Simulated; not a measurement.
# Timings for GaSiH2OClF2: r²SCAN, CCSD(T) and more

GaSiH2OClF2 (SMILES F[SiH](F)[O][GaH][Cl]) has 8 atoms, and is taken here as neutral and with spin multiplicity 1. A run at the CCSD(T)/def2-SVP level (120 basis functions) needed 25 s, on 2 threads of an Arm Neoverse V2.

Neighbour distances include: Ga–Cl 2.14 Å, Ga–O 1.78 Å, Si–F 1.61 Å, Si–O 1.63 Å. Single points, computed with an electronic-structure code. Each run used 2 threads of an Arm Neoverse V2.

| Method | Basis | Energy (hartree) | Correlation energy (hartree) | HOMO–LUMO gap (eV) | Dipole (D) | Wall time | Notes |
| --- | --- | --- | --- | --- | --- | --- | --- |
| PBE0 | def2-SVPD (174 functions) | −2949.45555 | – | 7.68 | 3.12 | 9.0 s | also forces |
| MP2 | def2-TZVPP (253 functions) | −2948.29090 | −1.25360 | – | – | 9.3 s | 22 frozen orbitals |
| CCSD(T) | def2-SVP (120 functions) | −2947.17922 | −1.02040 | – | – | 25 s | 22 frozen orbitals |

No ratio to PBE0/def2-SVPD is drawn for MP2/def2-TZVPP or CCSD(T)/def2-SVP, since the runs differ in settings.

Another geometry was used too. Neighbour distances include: Ga–Cl 2.07 Å, Ga–O 1.77 Å, Si–F 1.59 Å, Si–O 1.60 Å. Single point, computed with an electronic-structure code. Settings: def2-SVP (120 functions); no search from other starts. r²SCAN-D4 took 3.3 s on 2 threads of an Arm Neoverse V2. Result: energy −2950.03683 hartree, HOMO–LUMO gap 6.41 eV.

The CCSD(T)/def2-SVP run was launched with `dft run input.yaml --threads 2 --pin off --max-ram 4350MiB --events-out events.jsonl --progress --plain --runs-dir runs`.

Each time is the wall time of a single run on a host shared with other jobs, which makes it rough. The times of the program are those of a development build of December 2026. Unless noted, its times include a search for a lower state from other starts. Results belong to these settings; their convergence is not shown here.
